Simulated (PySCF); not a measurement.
# InSiNH4F2: results and run times by method

InSiNH4F2 has 9 atoms, and is taken here as neutral and with spin multiplicity 1. A run at the CCSD(T)/def2-TZVP level (204 basis functions) needed 13 min in PySCF, on 2 threads of an Intel Xeon 6975P-C (Granite Rapids).

Neighbour distances include: In–F 1.93 Å, In–N 1.99 Å, Si–N 1.73 Å, Si–H 1.48 to 1.49 Å. Single points, run with PySCF 2.14.0. Settings: density fitting; core potential. Each one ran with 2 threads of an Intel Xeon 6975P-C (Granite Rapids).

| Method | Basis | Energy (hartree) | Correlation energy (hartree) | HOMO–LUMO gap (eV) | Dipole (D) | Wall time | Notes |
| --- | --- | --- | --- | --- | --- | --- | --- |
| PBE-D4 | def2-TZVPP (241 functions) | −736.27864 | – | 3.44 | 3.01 | 22 s |  |
| SVWN5 | def2-TZVPP (241 functions) | −733.48095 | – | 3.27 | 3.18 | 11 s |  |
| r²SCAN-D4 | def2-TZVPP (241 functions) | −736.61570 | – | 3.98 | 3.07 | 25 s |  |
| B3LYP-D4 | def2-TZVPP (241 functions) | −736.78352 | – | 5.16 | 3.16 | 17 s |  |
| PBE0-D4 | def2-TZVPP (241 functions) | −736.30496 | – | 5.72 | 3.12 | 13 s |  |
| ωB97M-V | def2-TZVPP (241 functions) | −736.53632 | – | 9.94 | 3.06 | 73 s |  |
| PBE-QIDH | def2-TZVPP (241 functions) | −735.98428 | – | – | – | 15 s | 12 frozen orbitals |
| MP2 | def2-TZVPP (241 functions) | −735.13512 | −1.12101 | – | – | 3.9 s | 12 frozen orbitals |
| CCSD(T) | def2-TZVP (204 functions) | −735.17281 | −1.16024 | – | – | 13 min | 12 frozen orbitals |

At the same numerical settings on the same kind of machine, ωB97M-V/def2-TZVPP took about 3.4 times as long as PBE-D4/def2-TZVPP, PBE-QIDH/def2-TZVPP about 0.68 times and MP2/def2-TZVPP about 0.18 times. A ratio under one can come from fewer iterations or a quieter host. No ratio to PBE-D4/def2-TZVPP is drawn for CCSD(T)/def2-TZVP, since the runs differ in settings.

The CCSD(T)/def2-TZVP run was launched with `python input.py`.

Each time is the wall time of a single run on a shared host, where other jobs can slow it. Results belong to these settings; their convergence is not shown here.
